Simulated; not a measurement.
GeF at 12 levels of theory: results, times and hardware

GeF has 2 atoms, and is taken here as neutral and with spin multiplicity 4, which need not be its ground state. A run at the CCSDT(Q)/aug-cc-pVTZ level (105 basis functions) needed 26 s, on one NVIDIA H100 GPU and 2 threads of an AMD EPYC 7R13 (Zen 3). Every run below took under a minute.

Neighbour distances: Ge–F 1.86 Å. Single points, run with an electronic-structure code. Settings: unrestricted.

Method    Basis                        Energy (hartree)  Correlation energy (hartree)  Wall time  Hardware                                               Notes
PBE       aug-cc-pVTZ (105 functions)  −2176.35750       –                             14 s       1 × NVIDIA H100 + 2 threads, AMD EPYC 7R13 (Zen 3)
revPBE    aug-cc-pVTZ (105 functions)  −2176.57694       –                             14 s       1 × NVIDIA H100 + 2 threads, AMD EPYC 7R13 (Zen 3)
r²SCAN    aug-cc-pVTZ (105 functions)  −2176.71835       –                             11 s       1 × NVIDIA H100 + 2 threads, AMD EPYC 7R13 (Zen 3)
HF        aug-cc-pVTZ (105 functions)  −2174.77733       –                             2.0 s      1 thread, AMD EPYC 7R13 (Zen 3)
B3LYP     aug-cc-pVTZ (105 functions)  −2176.80514       –                             16 s       1 × NVIDIA H100 + 2 threads, AMD EPYC 7R13 (Zen 3)
PBE0      aug-cc-pVTZ (105 functions)  −2176.40778       –                             12 s       1 × NVIDIA H100 + 2 threads, AMD EPYC 7R13 (Zen 3)
ωB97M-V   aug-cc-pVTZ (105 functions)  −2176.62333       –                             11 s       1 × NVIDIA H100 + 2 threads, AMD EPYC 7R13 (Zen 3)
B2PLYP    aug-cc-pVTZ (105 functions)  −2176.30456       –                             13 s       1 × NVIDIA H100 + 2 threads, AMD EPYC 7R13 (Zen 3)     15 frozen orbitals
RPA@PBE   aug-cc-pVTZ (105 functions)  −2175.25079       −0.51763                      14 s       1 × NVIDIA H100 + 2 threads, AMD EPYC 7R13 (Zen 3)     15 frozen orbitals
CCSD(T)   aug-cc-pVTZ (105 functions)  −2175.10412       −0.32677                      17 s       1 × NVIDIA H100 + 2 threads, AMD EPYC 7R13 (Zen 3)     15 frozen orbitals
CCSDT     6-31G (38 functions)         −2174.49021       −0.15087                      12 s       1 thread, Intel Xeon Platinum 8488C (Sapphire Rapids)  15 frozen orbitals; no search from other starts; also forces
CCSDT(Q)  aug-cc-pVTZ (105 functions)  −2175.10523       −0.32789                      26 s       1 × NVIDIA H100 + 2 threads, AMD EPYC 7R13 (Zen 3)     15 frozen orbitals

No ratio to PBE/aug-cc-pVTZ is drawn for the higher levels, because of different hardware or settings or searches for a lower state. CCSDT(Q)/aug-cc-pVTZ lies 1.11 millihartree below CCSD(T)/aug-cc-pVTZ. A busy host probably lengthened several of these runs.

The CCSDT(Q)/aug-cc-pVTZ run was launched with:
    dft run in.yaml --threads 2 --pin off --events-out ev --progress --plain --max-ram 24576MiB --backend cuda --devices 0, --max-vram 18GiB

Times are wall-clock times, each measured once on a host shared with other jobs, which makes it rough. Other jobs may have used the GPU too. The program was a development build of December 2026, and later builds may differ in speed. Unless noted, its times include a search for a lower state from other starts. Results belong to these settings; their convergence is not shown here.
